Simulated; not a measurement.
Be2ZnSe3: results and run times by method

The system is a crystal of composition Be2ZnSe3. A run at the r²SCAN level (12 atoms, 4×4×4 k mesh) took 2.3 min, on 1 thread of an Intel Xeon at 2.5 GHz (Skylake/Cascade Lake). Every run below took under ten minutes.

Cell: 12 atoms, space group Cc, edges of 6.570, 6.570 and 6.540 Å, angles of 99.4°, 99.4° and 120.2°, 19.22 Å³ per atom. Single points with forces and stress, run with an electronic-structure code. Settings: a 4×4×4 k mesh; no spin polarisation. Hardware for each run: 1 thread of an Intel Xeon at 2.5 GHz (Skylake/Cascade Lake).

Method  Basis        Gap (eV)  Pressure (GPa)  Largest force (eV/Å)  Wall time  Notes
PBE     PAW, 420 eV  2.72      0.0             0.007                 7.0 min    also bands on a path, DOS, populations and fields on a grid
r²SCAN  PAW, 500 eV  3.15      −1.3            0.158                 2.3 min

No cost ratio is given, since the runs differ in settings.

The r²SCAN run was launched with:
    dft run input.yaml --threads 1 --pin off --max-ram 2560MiB --backend cpu --events-out ev --progress --plain --runs-dir out

Times are wall-clock times, each measured once on a host shared with other jobs, which makes it rough. The program was a development build of December 2026, and later builds may differ in speed. Gaps are read on the k mesh, which can miss the band edges. Results belong to these settings; their convergence is not shown here.
